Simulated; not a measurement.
# C2H8FNSi at 2 levels of theory: results, times and hardware

C2H8FNSi (SMILES NCC[SiH2]F) has 13 atoms, and is taken here as neutral and with spin multiplicity 3, which need not be its ground state. A run at the CAM-B3LYP-D3(BJ)/x2c-TZVPPall level (278 basis functions) took 13 s, on 4 threads of an Arm Neoverse V2.

Neighbour distances include: Si–F 1.61 Å, Si–C 1.86 Å, C–N 1.46 Å, C–C 1.52 Å. Single points, run with an electronic-structure code. Settings: unrestricted. Each run used 4 threads of an Arm Neoverse V2.

| Method | Basis | Energy (hartree) | Dipole (D) | Wall time | Notes |
| --- | --- | --- | --- | --- | --- |
| CAM-B3LYP-D3(BJ) | x2c-TZVPPall (278 functions) | −525.73220 | – | 13 s |  |
| ωB97 | 6-31++G** (142 functions) | −524.89971 | 5.51 | 41 s | also forces |

No cost ratio is given, since the runs differ in settings.

The CAM-B3LYP-D3(BJ)/x2c-TZVPPall run was launched with `dft run in.yaml --threads 4 --pin off --events-out ev --progress --plain --max-ram 10444MiB`.

Each time is the wall time of a single run on a host shared with other jobs, which makes it rough. The program was a development build of December 2026, and later builds may differ in speed. Unless noted, its times include a search for a lower state from other starts. The results hold for the settings shown, and need not be converged.
